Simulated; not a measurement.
CH3BSi: results and run times by method

CH3BSi (SMILES [CH2]B=[SiH+]) has 6 atoms, and is taken here with a charge of +1 and with spin multiplicity 2. A run at the r²SCAN-D4/def2-SVP level (61 basis functions) finished in 3.3 s, on 1 thread of an Arm Neoverse V1. Every run below took under ten seconds.

Neighbour distances: B–Si 1.84 Å, B–C 1.40 Å, Si–H 1.46 Å, C–H 1.08 Å. Single points, computed with an electronic-structure code. Settings: unrestricted. Each one ran with 1 thread of an Arm Neoverse V1.

Method     Basis                    Energy (hartree)  Wall time  Notes
r²SCAN-D4  def2-SVP (61 functions)  −353.60025        3.3 s      no search from other starts
HF         STO-3G (22 functions)    −348.76663        0.34 s

No cost ratio is given, since the runs differ in settings. ⟨S²⟩ of the unrestricted determinant reaches 1.29, against 0.75 for a pure spin state.

The r²SCAN-D4/def2-SVP run was launched with:
    dft run input.yaml --threads 1 --pin off --max-ram 2610MiB --events-out events.jsonl --progress --plain --runs-dir runs

Times are wall-clock times, each measured once on a shared host, where other jobs can slow it. The program was a development build of December 2026, and later builds may differ in speed. Unless noted, its times include a search for a lower state from other starts. Results belong to these settings; their convergence is not shown here.
